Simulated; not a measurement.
What PBE and CCSD(T) cost for SiH3F2

SiH3F2 has 6 atoms, and is taken here with a charge of −1 and with spin multiplicity 1. A run at the CCSD(T)/def2-TZVPPD level (179 basis functions) took 19 s, on 2 threads of an Arm Neoverse V1. Every run below took under a minute.

Neighbour distances: Si–F 1.74 Å, Si–H 1.51 Å. Single points, computed with an electronic-structure code. Each run used 2 threads of an Arm Neoverse V1.

Method     Basis                        Energy (hartree)  Correlation energy (hartree)  HOMO–LUMO gap (eV)  Wall time  Notes
BLYP-D4    def2-TZVPPD (179 functions)  −491.21076        –                             –                   1.9 s
PBE-D4     def2-TZVPPD (179 functions)  −490.88072        –                             –                   1.8 s
B97M-V     def2-TZVPPD (179 functions)  −491.07621        –                             –                   7.0 s
r²SCAN-D4  def2-TZVPPD (179 functions)  −491.11441        –                             –                   3.8 s
HF         STO-3G (22 functions)        −483.22468        –                             –                   0.10 s
HSE06-D4   def2-TZVPPD (179 functions)  −490.89232        –                             –                   3.2 s
PBE0-D4    def2-TZVPPD (179 functions)  −490.90789        –                             7.58                3.5 s
ωB97M-V    def2-TZVPPD (179 functions)  −491.14761        –                             –                   7.5 s
B2PLYP     def2-TZVPPD (179 functions)  −491.00039        –                             –                   4.5 s      7 frozen orbitals
MP2        def2-QZVPPD (307 functions)  −490.52221        −0.73356                      –                   13 s       7 frozen orbitals
CCSD(T)    def2-TZVPPD (179 functions)  −490.48490        −0.71393                      –                   19 s       7 frozen orbitals

With matching settings and hardware, ωB97M-V/def2-TZVPPD took about 4.2 times as long as PBE-D4/def2-TZVPPD, B2PLYP/def2-TZVPPD about 2.5 times and CCSD(T)/def2-TZVPPD about 10 times. No ratio to PBE-D4/def2-TZVPPD is drawn for MP2/def2-QZVPPD, since the runs differ in settings.

The CCSD(T)/def2-TZVPPD run was launched with:
    dft run in.yaml --threads 2 --pin off --events-out ev --progress --plain --max-ram 5222MiB

Each time is the wall time of a single run on a shared host, where other jobs can slow it. The program was a development build of December 2026, and later builds may differ in speed. Unless noted, its times include a search for a lower state from other starts. The results hold for the settings shown, and need not be converged.
